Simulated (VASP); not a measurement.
# The cost of calculations on MgLa3

The system is a crystal of composition MgLa3. A relaxation of cell and atoms at the r²SCAN level (4 atoms, 5×5×5 k mesh) finished in 13 min in VASP, with 1 MPI rank on an Intel Xeon.

Starting cell: 4 atoms, space group Fm-3m, edges of 5.770 Å, angles of 60°, 33.96 Å³ per atom. Relaxations of cell and atoms, computed with VASP 6.6.1. Settings: a 5×5×5 k mesh; no spin polarisation.

| Method | Basis | Relaxed volume (Å³/atom) | Gap (eV) | Wall time | Hardware |
| --- | --- | --- | --- | --- | --- |
| LDA | PAW (La, Mg), 600 eV | 30.15 | none | 4.9 min | 1 MPI rank, Intel Xeon Platinum 8259CL (Cascade Lake) |
| r²SCAN | PAW (La, Mg), 660 eV | 34.42 | none | 13 min | 1 MPI rank, Intel Xeon |

No ratio is drawn from the two times, since the runs differ in hardware and settings. The time of r²SCAN includes a first relaxation with PBE, which took 1.8 min.

Each step of the r²SCAN run was launched with `mpirun -np 1 vasp_std > vasp.out`.

Times are wall-clock times, each measured once on a shared host, where other jobs can slow it. The results hold for the settings shown, and need not be converged.
